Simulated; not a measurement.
# CmNiAs at 2 levels of theory: results, times and hardware

The system is a crystal of composition CmNiAs. A run at the HSE06 level (3 atoms, 6×6×6 k mesh) needed 2.7 min, on 2 threads of an Arm Neoverse V2, building on an earlier run. Every run below took under five minutes.

Cell: 3 atoms, space group P-6m2, edges of 4.087, 4.087 and 4.018 Å, angles of 90°, 90° and 120°, 19.37 Å³ per atom. Single points with forces, stress and populations, run with an electronic-structure code. Settings: plane waves to 420 eV with PAW. Each run used 2 threads of an Arm Neoverse V2.
- PBE+U (8×8×8 mesh; U = 2 eV on Cm; no spin polarisation): 14 s; no gap, pressure −2.7 GPa
- HSE06 (6×6×6 mesh; spin-polarised; started from an earlier run; also fields on a grid): 2.7 min; no gap, pressure −2.0 GPa, net moment 7.11 μB

No ratio is drawn from the two times, since the runs differ in settings.

The HSE06 run was launched with `dft run input.yaml --threads 2 --pin off --max-ram 3072MiB --backend cpu --events-out ev --progress --plain --runs-dir out`.

Each time is the wall time of a single run on a host shared with other jobs, which makes it rough. The times of the program are those of a development build of December 2026. With spin, its times can include a search for a lower state. Some runs may not have reached the lowest state. The results hold for the settings shown, and need not be converged.
